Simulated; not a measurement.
What PBE and MP2 cost for LaSi6N3H18

LaSi6N3H18 has 28 atoms, and is taken here as neutral and with spin multiplicity 3, which need not be its ground state. A run at the MP2/def2-SVP level (272 basis functions) took 40 s, on 4 threads of an Arm Neoverse V1, building on an earlier run.

Neighbour distances: La–Si 3.55 to 3.59 Å, La–N 2.44 Å, Si–N 1.75 Å, Si–H 1.51 Å. Single points, run with an electronic-structure code. Settings: def2-SVP (272 functions); unrestricted; no search from other starts; core potential; started from an earlier run. Each one ran with 4 threads of an Arm Neoverse V1.

Method     Energy (hartree)  Correlation energy (hartree)  Wall time  Notes
PBE-D4     −1941.94470       –                             20 s
revPBE-D4  −1942.72829       –                             20 s
r²SCAN-D4  −1942.81196       –                             45 s
BHLYP-D4   −1942.87620       –                             60 s
PBE0-D4    −1942.10404       –                             32 s
MP2        −1939.27103       −1.26271                      40 s       33 frozen orbitals

No ratio to PBE-D4 is drawn for the higher levels, because of a start from an earlier run.

The MP2 run was launched with:
    dft run in.yaml --threads 4 --pin off --events-out ev --progress --plain --max-ram 6963MiB

Times are wall-clock times, each measured once on a host shared with other jobs, which makes it rough. The times of the program are those of a development build of December 2026. Results belong to these settings; their convergence is not shown here.
